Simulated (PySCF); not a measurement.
C7H8: results and run times by method

C7H8 (SMILES CC1=CC2C=CC12) has 15 atoms, and is taken here as neutral and with spin multiplicity 1. An NMR calculation at the PBE0/pcSseg-1 level (159 basis functions) finished in 17 s in PySCF, on 1 thread of an Arm Neoverse V1. Every run below took under a minute.

Neighbour distances: C–C 1.33 to 1.56 Å, C–H 1.07 to 1.09 Å. NMR calculations with field gradients, computed with PySCF 2.14.0 (with in-house routines). Settings: density fitting. Hardware for each run: 1 thread of an Arm Neoverse V1.

Method     Basis                         Mean C shielding (ppm)  Mean H shielding (ppm)  HOMO–LUMO gap (eV)  Wall time  Notes
BHandHLYP  aug-pcSseg-1 (254 functions)  78.5                    27.53                   7.90                26 s       continuum solvent, acetonitrile
PBE0       pcSseg-1 (159 functions)      81.2                    27.50                   6.57                17 s

No cost ratio is given, since the runs differ in settings.

Each time is the wall time of a single run on a host shared with other jobs, which makes it rough. The results hold for the settings shown, and need not be converged.
